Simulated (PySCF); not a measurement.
# What PBE and PBE0 cost for C6H8F2

C6H8F2 (SMILES FC1=CCCCC1F) has 16 atoms, and is taken here as neutral and with spin multiplicity 1. An NMR calculation at the PBE0/pcSseg-1 level (176 basis functions) needed 19 s in PySCF, on 1 thread of an Arm Neoverse V2.

Neighbour distances: C–F 1.35 to 1.39 Å, C–C 1.32 to 1.53 Å, C–H 1.08 to 1.10 Å. NMR calculations, run with PySCF 2.14.0 (with in-house routines). Settings: pcSseg-1 (176 functions); density fitting.

| Method | Mean C shielding (ppm) | Mean H shielding (ppm) | HOMO–LUMO gap (eV) | Wall time | Hardware | Notes |
| --- | --- | --- | --- | --- | --- | --- |
| PBE | 105.4 | 28.66 | 5.19 | 18 s | 1 thread, Intel Xeon Platinum 8488C (Sapphire Rapids) | continuum solvent, chloroform |
| PBE0 | 111.1 | 28.89 | 7.45 | 19 s | 1 thread, Arm Neoverse V2 | also field gradients |

No ratio is drawn from the two times, since the runs differ in hardware and settings.

Times are wall-clock times, each measured once on a host shared with other jobs, which makes it rough. Results belong to these settings; their convergence is not shown here.
